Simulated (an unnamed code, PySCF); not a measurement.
How long does CCSD(T) take for C3H10Ge?

C3H10Ge has 14 atoms, and is taken here as neutral and with spin multiplicity 1. A run at the CCSD(T)/def2-SVP level (124 basis functions) finished in 14 s in the unnamed code, on 4 threads of an Arm Neoverse V1, building on an earlier run.

Neighbour distances: Ge–C 1.97 to 1.98 Å, C–C 1.53 Å, Ge–H 1.56 Å, C–H 1.11 Å. Single points, computed with the unnamed code. Settings: no search from other starts. Each one ran with 4 threads of an Arm Neoverse V1.

Method      Basis                      Energy (hartree)  Correlation energy (hartree)  HOMO–LUMO gap (eV)  Dipole (D)  Wall time  Notes
BLYP-D4     def2-TZVP (201 functions)  −2197.37345       –                             6.90                –           2.0 s      started from an earlier run
PBE-D4      def2-TZVP (201 functions)  −2196.89499       –                             6.99                0.79        2.4 s      started from an earlier run; also forces
r²SCAN-D4   def2-TZVP (201 functions)  −2197.29770       –                             7.77                –           4.3 s      started from an earlier run
HF          STO-3G (43 functions)      −2169.82625       –                             22.04               –           0.15 s
PBE0-D4     def2-TZVP (201 functions)  −2196.97693       –                             8.98                –           2.9 s      started from an earlier run
r²SCAN0-D4  def2-TZVP (201 functions)  −2197.27141       –                             9.49                –           4.8 s      started from an earlier run
ωB97X-V     def2-TZVP (201 functions)  −2197.16263       –                             13.17               –           8.0 s      started from an earlier run
MP2         def2-TZVP (201 functions)  −2195.61275       −0.77787                      –                   –           2.5 s      12 frozen orbitals; started from an earlier run
CCSD(T)     def2-SVP (124 functions)   −2195.19790       −0.75342                      –                   –           14 s       12 frozen orbitals; started from an earlier run

No ratio to PBE-D4/def2-TZVP is drawn for the higher levels, since the runs differ in settings.

Another geometry was used too. Neighbour distances: Ge–C 1.96 Å, C–C 1.52 Å, Ge–H 1.54 to 1.55 Å, C–H 1.09 Å. Single points, run with PySCF 2.14.0. Each run used 1 thread of an Intel Xeon Platinum 8488C (Sapphire Rapids).

Method   Basis                     Energy (hartree)  Correlation energy (hartree)  HOMO–LUMO gap (eV)  Dipole (D)  Notes
HF       def2-SVP (124 functions)  −2194.44581       –                             15.37               0.71        also forces
PBE0     def2-SVP (124 functions)  −2196.58048       –                             9.51                0.77        also forces
MP2      3-21G (69 functions)      −2184.45405       −0.33315                      –                   –           12 frozen orbitals; also forces
CCSD(T)  cc-pVDZ (119 functions)   −2195.41461       −0.64950                      –                   –           12 frozen orbitals

The CCSD(T)/def2-SVP run was launched with:
    dft run in.yaml --threads 4 --pin off --events-out ev --progress --plain --max-ram 4787MiB

Each time is the wall time of a single run on a shared host, where other jobs can slow it. The times of the unnamed code are those of a development build of December 2026. The results hold for the settings shown, and need not be converged.
